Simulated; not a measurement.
The cost of calculations on Ni16BSi14

The system is a supercell of composition Ni16BSi14. A run at the r²SCAN level (31 atoms, 3×2×3 k mesh) needed 19 s, on 8 threads of an AMD EPYC 9R45 (Zen 5).

Cell: 31 atoms, edges of 8.324 Å, angles of 103.8°, 131.8° and 95.5°, 12.61 Å³ per atom. Single points with forces, run with an electronic-structure code. Settings: a 3×2×3 k mesh; no spin polarisation. Hardware for each run: 8 threads of an AMD EPYC 9R45 (Zen 5).

Method  Basis                         Gap (eV)  Largest force (eV/Å)  Wall time
LDA     PAW (an earlier set), 420 eV  none      0.280                 5.7 s
PBEsol  PAW (an earlier set), 420 eV  none      0.109                 6.2 s
r²SCAN  PAW (an earlier set), 500 eV  none      0.233                 19 s

No ratio to LDA is drawn for r²SCAN, since the runs differ in settings.

The r²SCAN run was launched with:
    dft run input.yaml --threads 8 --pin off --max-ram 18841MiB --backend cpu --events-out ev --progress --plain --runs-dir out

Each time is the wall time of a single run on a shared host, where other jobs can slow it. The times of the program are those of a development build of December 2026. The results hold for the settings shown, and need not be converged.
